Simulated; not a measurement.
# What PBE and CCSD(T) cost for AlH2OI

AlH2OI has 5 atoms, and is taken here as neutral and with spin multiplicity 1. A run at the CCSD(T)/def2-TZVPP level (151 basis functions) needed 32 s, on 2 threads of an Arm Neoverse V1. Every run below took under a minute.

Neighbour distances: Al–I 2.77 Å, Al–O 1.61 Å, I–H 1.64 Å, Al–H 1.57 Å. Single points, computed with an electronic-structure code. Settings: def2-TZVPP (151 functions); core potential. Each run used 2 threads of an Arm Neoverse V1.

| Method | Energy (hartree) | Correlation energy (hartree) | HOMO–LUMO gap (eV) | Wall time | Notes |
| --- | --- | --- | --- | --- | --- |
| PBE-D4 | −616.36982 | – | – | 1.4 s |  |
| r²SCAN-D4 | −616.64349 | – | – | 3.1 s |  |
| B3LYP-D4 | −616.71653 | – | – | 2.0 s |  |
| PBE0-D4 | −616.40503 | – | 5.81 | 1.9 s |  |
| ωB97M-V | −616.52751 | – | – | 7.0 s |  |
| CCSD(T) | −615.45396 | −0.84427 | – | 32 s | 10 frozen orbitals |

On like hardware and at like settings, r²SCAN-D4 took about 2.2 times as long as PBE-D4, ωB97M-V about 5.0 times and CCSD(T) about 23 times.

The CCSD(T) run was launched with `dft run in.yaml --threads 2 --pin off --events-out ev --progress --plain --max-ram 4352MiB`.

Each time is the wall time of a single run on a host shared with other jobs, which makes it rough. The times of the program are those of a development build of December 2026. Unless noted, its times include a search for a lower state from other starts. The results hold for the settings shown, and need not be converged.
